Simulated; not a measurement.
# What PBE and r²SCAN cost for LiAgF3

The system is a crystal of composition LiAgF3. A run at the r²SCAN level (10 atoms, 6×6×6 k mesh) took 87 s, on 1 thread of an Arm Neoverse N1. Every run below took under ten minutes.

Cell: 10 atoms, space group R3c, edges of 6.088 Å, angles of 53.4°, 13.48 Å³ per atom. Single points with forces and stress, computed with an electronic-structure code. Settings: a 6×6×6 k mesh; no spin polarisation. Hardware for each run: 1 thread of an Arm Neoverse N1.
- PBE (plane waves to 420 eV with PAW; also bands on a path, DOS, Bader charges and populations): 5.8 min; no gap, pressure 0.0 GPa, largest force 0.001 eV/Å
- r²SCAN (plane waves to 500 eV with PAW): 87 s; no gap, pressure −3.5 GPa, largest force 0.100 eV/Å

No ratio is drawn from the two times, since the runs differ in settings.

The r²SCAN run was launched with `dft run input.yaml --threads 1 --pin off --max-ram 2560MiB --backend cpu --events-out ev --progress --plain --runs-dir out`.

Times are wall-clock times, each measured once on a shared host, where other jobs can slow it. The times of the program are those of a development build of December 2026. The results hold for the settings shown, and need not be converged.
